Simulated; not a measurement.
C14H8S2: results and run times by method

C14H8S2 (SMILES c1ccc2c(c1)sc1c3ccccc3sc21) has 24 atoms, and is taken here as neutral and with spin multiplicity 1. A run at the RPA@PBE/def2-SVP level (272 basis functions) finished in 20 s, on 4 threads of an Arm Neoverse V1, building on an earlier run. Every run below took under a minute.

Neighbour distances: C–S 1.75 to 1.76 Å, C–C 1.39 to 1.43 Å, C–H 1.10 Å. Single points, computed with an electronic-structure code. Settings: no search from other starts. Hardware for each run: 4 threads of an Arm Neoverse V1.

Method        Basis                      Energy (hartree)  Correlation energy (hartree)  HOMO–LUMO gap (eV)  Wall time  Notes
PBE-D4        def2-SVP (272 functions)   −1333.11837       –                             2.94                6.5 s      started from an earlier run
r²SCAN-D4     def2-TZVP (556 functions)  −1334.59167       –                             3.14                39 s       started from an earlier run; also forces
HF            6-31G (168 functions)      −1329.57606       –                             9.44                4.0 s
B3LYP-D3(BJ)  6-31G* (248 functions)     −1334.77150       –                             –                   10 s       density fitting
PBE0-D4       def2-SVP (272 functions)   −1333.21899       –                             4.51                14 s       started from an earlier run
MP2           def2-SVP (272 functions)   −1331.30363       −2.06957                      –                   21 s       24 frozen orbitals; started from an earlier run
RPA@PBE       def2-SVP (272 functions)   −1332.29194       −3.17161                      –                   20 s       24 frozen orbitals; started from an earlier run

No ratio to PBE-D4/def2-SVP is drawn for the higher levels, because of different settings or a start from an earlier run.

The RPA@PBE/def2-SVP run was launched with:
    dft run in.yaml --threads 4 --pin off --events-out ev --progress --plain --max-ram 6963MiB

Times are wall-clock times, each measured once on a shared host, where other jobs can slow it. The program was a development build of December 2026, and later builds may differ in speed. The results hold for the settings shown, and need not be converged.
